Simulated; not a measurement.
# Timings for EuCo2GeSi: PBE, r²SCAN and more

The system is a crystal of composition EuCo2GeSi. A relaxation of cell and atoms at the r²SCAN level (5 atoms, 12×12×12 k mesh) took 6.8 min, on 8 threads of an AMD EPYC 7R43 (Zen 3). Every run below took under ten minutes.

Starting cell: 5 atoms, space group I4mm, edges of 5.856 Å, angles of 140.3°, 140.3° and 57.4°, 16.23 Å³ per atom. Relaxations of cell and atoms, run with an electronic-structure code. Further output: populations. Settings: a 12×12×12 k mesh; spin-polarised.

| Method | Basis | Relaxed volume (Å³/atom) | Gap (eV) | Net moment (μB) | Wall time | Hardware | Notes |
| --- | --- | --- | --- | --- | --- | --- | --- |
| PBE | PAW, 420 eV | 16.05 | none | 6.90 | 2.4 min | 8 threads, Arm Neoverse V2 | also fields on a grid |
| PBEsol | PAW, 420 eV | 15.34 | none | 6.86 | 2.2 min | 8 threads, Arm Neoverse V2 |  |
| r²SCAN | PAW, 500 eV | 15.85 | none | 6.95 | 6.8 min | 8 threads, AMD EPYC 7R43 (Zen 3) | also fields on a grid |

No ratio to PBE is drawn for r²SCAN, since the runs differ in hardware and settings.

The r²SCAN run was launched with `dft run input.yaml --threads 8 --pin off --max-ram 14336MiB --backend cpu --events-out ev --progress --plain --runs-dir out`.

Times are wall-clock times, each measured once on a host shared with other jobs, which makes it rough. The times of the program are those of a development build of December 2026. Some runs may not have reached the lowest state. The results hold for the settings shown, and need not be converged.
